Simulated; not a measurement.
# The cost of calculations on PbS

The system is a periodic cell of composition PbS. A run at the HSE06 level (64 atoms, 1×1×1 k mesh) finished in 74 s, on one NVIDIA H100 GPU and 4 threads of an AMD EPYC 7R13 (Zen 3). Every run below took under five minutes.

Cell: 64 atoms, space group Fm-3m, edges of 11.795 Å, angles of 90°, 25.64 Å³ per atom. Single points with forces, populations and analysis of states, run with an electronic-structure code. Settings: a 1×1×1 k mesh; no spin polarisation. Hardware for each run: one NVIDIA H100 GPU and 4 threads of an AMD EPYC 7R13 (Zen 3).
- r²SCAN (plane waves to 500 eV with PAW; also fields on a grid): 10 s; gap 0.51 eV
- HSE06 (plane waves to 420 eV with PAW): 74 s; gap 0.77 eV

No ratio is drawn from the two times, since the runs differ in settings.

The HSE06 run was launched with `dft run in.yaml --threads 4 --pin off --max-ram 42750MiB --runs-dir r --events-out ev --progress --plain --backend cuda --devices 0, --max-vram 37GiB`.

Each time is the wall time of a single run on a host shared with other jobs, which makes it rough. Other jobs may have used the GPU too. The times of the program are those of a development build of December 2026. Gaps are read on the k mesh, which can miss the band edges. The results hold for the settings shown, and need not be converged.
